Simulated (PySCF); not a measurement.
# Timings for C9H5N2: ωB97X and PBE0

C9H5N2 (SMILES N#CC(=C=[N-])c1ccccc1) has 16 atoms, and is taken here with a charge of −1 and with spin multiplicity 1. A run at the PBE0-D3(BJ)/def2-SV(P) level (164 basis functions) needed 20 s in PySCF, on 1 thread of an Arm Neoverse V2. Every run below took under a minute.

Neighbour distances: C–N 1.17 Å, C–C 1.39 to 1.45 Å, C–H 1.09 Å. Single points, computed with PySCF 2.14.0 (with in-house routines). Settings: density fitting. Hardware for each run: 1 thread of an Arm Neoverse V2.

| Method | Basis | Energy (hartree) | HOMO–LUMO gap (eV) | Wall time | Notes |
| --- | --- | --- | --- | --- | --- |
| PBE0-D3(BJ) | def2-SV(P) (164 functions) | −454.64006 | 4.60 | 20 s |  |
| ωB97X-D3(BJ) | ma-def2-SVP (223 functions) | −455.45855 | 8.80 | 22 s | continuum solvent, N,N-dimethylformamide |

No ratio is drawn from the two times, since the runs differ in settings.

Each time is the wall time of a single run on a host shared with other jobs, which makes it rough. Results belong to these settings; their convergence is not shown here.
